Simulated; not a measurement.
In32As31H: results and run times by method

The system is a supercell of composition In32As31H. A run at the HSE06 level (64 atoms, 1×1×1 shifted k mesh) finished in 50 s, on one NVIDIA GB200 GPU and 8 threads of an Arm Neoverse V2. Every run below took under a minute.

Cell: 64 atoms, edges of 12.175 Å, angles of 90°, 28.20 Å³ per atom. Single points with forces, populations and analysis of states, run with an electronic-structure code. Settings: a 1×1×1 shifted k mesh; no spin polarisation; symmetry off. Hardware for each run: one NVIDIA GB200 GPU and 8 threads of an Arm Neoverse V2.

Method  Basis        Gap (eV)  Largest force (eV/Å)  Wall time
r²SCAN  PAW, 500 eV  1.48      0.165                 5.3 s
HSE06   PAW, 420 eV  –         0.235                 50 s

No ratio is drawn from the two times, since the runs differ in settings. At one k point in this cell, the results of HSE06 may be off.

The HSE06 run was launched with:
    dft run in.yaml --threads 8 --pin off --max-ram 118750MiB --runs-dir r --events-out ev --progress --plain --backend cuda --devices 0, --max-vram 170GiB

Each time is the wall time of a single run on a host shared with other jobs, which makes it rough. Other jobs may have used the GPU too. The times of the program are those of a development build of December 2026. Gaps lie between the cell's highest filled and lowest empty level on the k mesh. Results belong to these settings; their convergence is not shown here.
